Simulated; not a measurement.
What HF and r²SCAN cost for C4H3Li

C4H3Li (SMILES [Li][CH]=CC#C) has 8 atoms, and is taken here as neutral and with spin multiplicity 1. A run at the r²SCAN-D4/def2-SVP level (80 basis functions) finished in 2.8 s, on 2 threads of an Intel Xeon at 2.5 GHz (Skylake/Cascade Lake). Every run below took under ten seconds.

Neighbour distances: C–C 1.20 to 1.42 Å, Li–C 1.89 Å, C–H 1.05 to 1.10 Å. Single points, computed with an electronic-structure code. Each run used 2 threads of an Intel Xeon at 2.5 GHz (Skylake/Cascade Lake).

Method     Basis                    Energy (hartree)  Wall time  Notes
r²SCAN-D4  def2-SVP (80 functions)  −161.40059        2.8 s      no search from other starts
HF         STO-3G (28 functions)    −158.52199        0.48 s

No cost ratio is given, since the runs differ in settings.

The r²SCAN-D4/def2-SVP run was launched with:
    dft run input.yaml --threads 2 --pin off --max-ram 4350MiB --events-out events.jsonl --progress --plain --runs-dir runs

Each time is the wall time of a single run on a host shared with other jobs, which makes it rough. The times of the program are those of a development build of December 2026. Unless noted, its times include a search for a lower state from other starts. Results belong to these settings; their convergence is not shown here.
